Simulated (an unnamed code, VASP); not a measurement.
# Cs2LiCl3 at 2 levels of theory: results, times and hardware

The system is a crystal of composition Cs2LiCl3. A relaxation of cell and atoms at the r²SCAN+rVV10 level (6 atoms, 6×6×2 k mesh) finished in 52 s in the unnamed code, on 2 threads of an Intel Xeon Platinum 8488C (Sapphire Rapids).

Starting cell: 6 atoms, space group P-3m1, edges of 4.334, 4.334 and 11.526 Å, angles of 90°, 90° and 120°, 31.25 Å³ per atom. Relaxation of cell and atoms, computed with the unnamed code. Settings: plane waves to 500 eV with PAW; a 6×6×2 k mesh; no spin polarisation. r²SCAN+rVV10 took 52 s on 2 threads of an Intel Xeon Platinum 8488C (Sapphire Rapids). Result: relaxed volume 31.31 Å³/atom, gap 5.14 eV.

The cell is the same as at the start above. Single point with forces and stress, computed with VASP 6.6.1. Settings: plane waves to 750 eV with PAW (Cl, Cs_sv, Li_sv); a 6×6×2 k mesh; no spin polarisation; PBEsol, with 1 MPI rank on an Intel Xeon. Result: gap 4.58 eV, pressure 0.1 GPa, largest force 0.010 eV/Å.

The r²SCAN+rVV10 run was launched with `dft run input.yaml --threads 2 --pin off --max-ram 2211MiB --backend cpu --events-out ev --progress --plain --runs-dir out`.

Each time is the wall time of a single run on a host shared with other jobs, which makes it rough. The times of the unnamed code are those of a development build of December 2026. Gaps are read on the k mesh, which can miss the band edges. Results belong to these settings; their convergence is not shown here.
